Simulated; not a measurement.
# C8H12AuN4: results and run times by method

C8H12AuN4 has 25 atoms, and is taken here as neutral and with spin multiplicity 2. A run at the PBE0-D4/def2-TZVP level (484 basis functions) took 2.2 min, on 6 threads of an Intel Xeon at 2.5 GHz. Every run below took under five minutes.

Neighbour distances: Au–N 1.97 Å, C–N 1.17 Å, C–C 1.45 to 1.46 Å, C–H 1.11 Å. No bond of normal length joins C4H6AuN2, C2H3N and C2H3N, which come within 2.73 Å. Single points, run with an electronic-structure code. Settings: def2-TZVP (484 functions); unrestricted; no search from other starts; core potential. Each one ran with 6 threads of an Intel Xeon at 2.5 GHz.

| Method | Energy (hartree) | Wall time | Notes |
| --- | --- | --- | --- |
| PBE-D4 | −666.30572 | 54 s | started from an earlier run |
| BHLYP-D4 | −666.43482 | 1.7 min | started from an earlier run |
| PBE0-D4 | −666.26182 | 2.2 min |  |

No ratio to PBE-D4 is drawn for BHLYP-D4 or PBE0-D4, because of different settings or a start from an earlier run.

The PBE0-D4 run was launched with `dft run in.yaml --threads 6 --pin off --events-out ev --progress --plain --max-ram 7833MiB`.

Each time is the wall time of a single run on a host shared with other jobs, which makes it rough. The program was a development build of December 2026, and later builds may differ in speed. Results belong to these settings; their convergence is not shown here.
